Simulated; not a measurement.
# AlSiAsH4: results and run times by method

AlSiAsH4 has 7 atoms, and is taken here as neutral and with spin multiplicity 3, which need not be its ground state. A run at the r²SCAN-D4/def2-SVP level (88 basis functions) took 13 s, on 1 thread of an AMD EPYC (Zen 3). Every run below took under a minute.

Neighbour distances include: Si–As 2.47 Å, Al–As 2.57 Å, Al–Si 2.60 Å, As–H 1.52 Å. Single points, run with an electronic-structure code. Settings: unrestricted. Each one ran with 1 thread of an AMD EPYC (Zen 3).

| Method | Basis | Energy (hartree) | Wall time | Notes |
| --- | --- | --- | --- | --- |
| r²SCAN-D4 | def2-SVP (88 functions) | −2769.57177 | 13 s | no search from other starts |
| HF | STO-3G (40 functions) | −2736.07990 | 4.2 s |  |

No cost ratio is given, since the runs differ in settings.

The r²SCAN-D4/def2-SVP run was launched with `dft run input.yaml --threads 1 --pin off --max-ram 2610MiB --events-out events.jsonl --progress --plain --runs-dir runs`.

Each time is the wall time of a single run on a shared host, where other jobs can slow it. The times of the program are those of a development build of December 2026. Unless noted, its times include a search for a lower state from other starts. The results hold for the settings shown, and need not be converged.
